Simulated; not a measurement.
# ReC: results and run times by method

The system is a crystal of composition ReC. A run at the r²SCAN level (8 atoms, 12×12×4 k mesh) finished in 31 s, on 1 thread of an Intel Xeon at 2.7 GHz.

Cell: 8 atoms, space group P6_3/mmc, edges of 2.896, 2.896 and 11.317 Å, angles of 90°, 90° and 120°, 10.28 Å³ per atom. Single point with forces, stress and populations, computed with an electronic-structure code. Settings: plane waves to 420 eV with PAW; a 12×12×4 k mesh; no spin polarisation. PBE took 14 s on 1 thread of an Intel Xeon at 2.7 GHz. Result: no gap, pressure −4.0 GPa, largest force 0.214 eV/Å.

Another cell: 8 atoms, space group P6_3/mmc, edges of 2.904, 2.904 and 11.346 Å, angles of 90°, 90° and 120°, 10.36 Å³ per atom. Single point with forces, stress and populations, run with an electronic-structure code. Settings: plane waves to 500 eV with PAW; a 12×12×4 k mesh; no spin polarisation. r²SCAN took 31 s on 1 thread of an Intel Xeon at 2.7 GHz. Result: no gap, pressure −11.3 GPa, largest force 0.352 eV/Å.

The r²SCAN run was launched with `dft run input.yaml --threads 1 --pin off --max-ram 2560MiB --backend cpu --events-out ev --progress --plain --runs-dir out`.

Times are wall-clock times, each measured once on a shared host, where other jobs can slow it. The times of the program are those of a development build of December 2026. Results belong to these settings; their convergence is not shown here.
